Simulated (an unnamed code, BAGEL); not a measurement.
How long does PBE0 take for CH6OSSi?

CH6OSSi has 10 atoms, and is taken here with a charge of +1 and with spin multiplicity 2. A run at the PBE0/def2-TZVPD level (220 basis functions) took 9.3 s in the unnamed code, on 2 threads of an Intel Xeon 6975P-C (Granite Rapids).

Neighbour distances include: Si–S 2.16 Å, Si–O 1.67 Å, Si–C 1.86 Å, S–H 1.35 Å. Single point, run with the unnamed code. Settings: def2-TZVPD (220 functions); unrestricted. PBE0 took 9.3 s on 2 threads of an Intel Xeon 6975P-C (Granite Rapids). Result: energy −804.04367 hartree.

Another geometry was used too. Neighbour distances include: Si–S 2.14 Å, Si–O 1.65 Å, Si–C 1.85 Å, S–H 1.34 Å. Single point, computed with BAGEL 1.2.2. Settings: 6-31G* (76 functions); restricted open-shell; density fitting with qzvpp-jkfit. HF took 3.9 s on 1 thread of an Arm Neoverse V1. Result: energy −802.39760 hartree.

The PBE0/def2-TZVPD run was launched with:
    dft run input.yaml --threads 2 --pin off --max-ram 4350MiB --events-out events.jsonl --progress --plain --runs-dir runs

Each time is the wall time of a single run on a host shared with other jobs, which makes it rough. The times of the unnamed code are those of a development build of December 2026. Unless noted, its times include a search for a lower state from other starts. Results belong to these settings; their convergence is not shown here.
